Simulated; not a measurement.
# The cost of calculations on Pr4Ru3FeAs4O4

The system is a crystal of composition Pr4Ru3FeAs4O4. A run at the r²SCAN level (16 atoms, 4×2×2 k mesh) finished in 7.9 min, on 4 threads of an Intel Xeon 6975P-C (Granite Rapids).

Cell: 16 atoms, space group Pmm2, edges of 4.039, 8.078 and 8.711 Å, angles of 90°, 17.76 Å³ per atom. Single points with forces, stress and populations, computed with an electronic-structure code. Settings: a 4×2×2 k mesh; spin-polarised.

| Method | Basis | Gap (eV) | Pressure (GPa) | Net moment (μB) | Wall time | Hardware | Notes |
| --- | --- | --- | --- | --- | --- | --- | --- |
| PBE | PAW, 420 eV | none | −2.6 | 9.41 | 5.4 min | 4 threads, Intel Xeon Platinum 8259CL (Cascade Lake) |  |
| PBEsol+U | PAW, 420 eV | none | −2.6 | 10.90 | 11 min | 4 threads, Arm Neoverse V1 | U = 5.3 eV on Fe, 6 eV on Pr |
| r²SCAN | PAW, 500 eV | none | −2.7 | 10.20 | 7.9 min | 4 threads, Intel Xeon 6975P-C (Granite Rapids) |  |

No ratio to PBE is drawn for r²SCAN, since the runs differ in hardware and settings.

The r²SCAN run was launched with `dft run input.yaml --threads 4 --pin off --max-ram 10240MiB --backend cpu --events-out ev --progress --plain --runs-dir out`.

Times are wall-clock times, each measured once on a shared host, where other jobs can slow it. The times of the program are those of a development build of December 2026. Some runs may not have reached the lowest state. The results hold for the settings shown, and need not be converged.
